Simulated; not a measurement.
What PBE and CCSD(T) cost for BSi2H2

BSi2H2 has 5 atoms, and is taken here as neutral and with spin multiplicity 2. A run at the CCSD(T)/def2-TZVPP level (143 basis functions) finished in 37 s, on 2 threads of an Arm Neoverse V2. Every run below took under a minute.

Neighbour distances: Si–Si 2.53 Å, B–Si 1.83 Å, Si–H 1.50 Å. Single points, run with an electronic-structure code. Settings: def2-TZVPP (143 functions); unrestricted. Each one ran with 2 threads of an Arm Neoverse V2.

Method     Energy (hartree)  Correlation energy (hartree)  Wall time  Notes
PBE-D4     −604.55401        –                             3.9 s
r²SCAN-D4  −604.81377        –                             16 s
B3LYP-D4   −604.92873        –                             4.7 s
PBE0-D4    −604.60346        –                             5.0 s
ωB97M-V    −604.81350        –                             14 s
CCSD(T)    −603.90936        −0.35144                      37 s       11 frozen orbitals

No ratio to PBE-D4 is drawn for the higher levels, because of different settings or searches for a lower state. ⟨S²⟩ of the unrestricted determinant reaches 1.64, against 0.75 for a pure spin state. The T1 diagnostic reaches 0.080, so coupled cluster is less dependable here than usual.

The CCSD(T) run was launched with:
    dft run in.yaml --threads 2 --pin off --events-out ev --progress --plain --max-ram 4352MiB

Each time is the wall time of a single run on a shared host, where other jobs can slow it. The program was a development build of December 2026, and later builds may differ in speed. Unless noted, its times include a search for a lower state from other starts. Results belong to these settings; their convergence is not shown here.
